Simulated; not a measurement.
# C3H3GaO at 2 levels of theory: results, times and hardware

C3H3GaO has 8 atoms, and is taken here as neutral and with spin multiplicity 3, which need not be its ground state. A run at the PBE0/def2-TZVPD level (232 basis functions) took 1.8 min, on 2 threads of an Arm Neoverse V1. Every run below took under five minutes.

Neighbour distances: Ga–O 1.84 Å, C–O 1.35 Å, C–C 1.31 to 1.32 Å, C–H 1.10 Å. Single point, computed with an electronic-structure code. Settings: def2-TZVPD (232 functions); unrestricted. PBE0 took 1.8 min on 2 threads of an Arm Neoverse V1. Result: energy −2115.62386 hartree.

Another geometry was used too. Neighbour distances: Ga–O 1.76 Å, C–O 1.36 Å, C–C 1.30 Å, C–H 1.08 to 1.09 Å. Single point, computed with an electronic-structure code. Settings: def2-SVP (103 functions); unrestricted; no search from other starts. r²SCAN-D4 took 6.0 s on 2 threads of an Arm Neoverse V1. Result: energy −2115.51073 hartree.

The PBE0/def2-TZVPD run was launched with `dft run input.yaml --threads 2 --pin off --max-ram 4350MiB --events-out events.jsonl --progress --plain --runs-dir runs`.

Times are wall-clock times, each measured once on a shared host, where other jobs can slow it. The times of the program are those of a development build of December 2026. Unless noted, its times include a search for a lower state from other starts. Results belong to these settings; their convergence is not shown here.
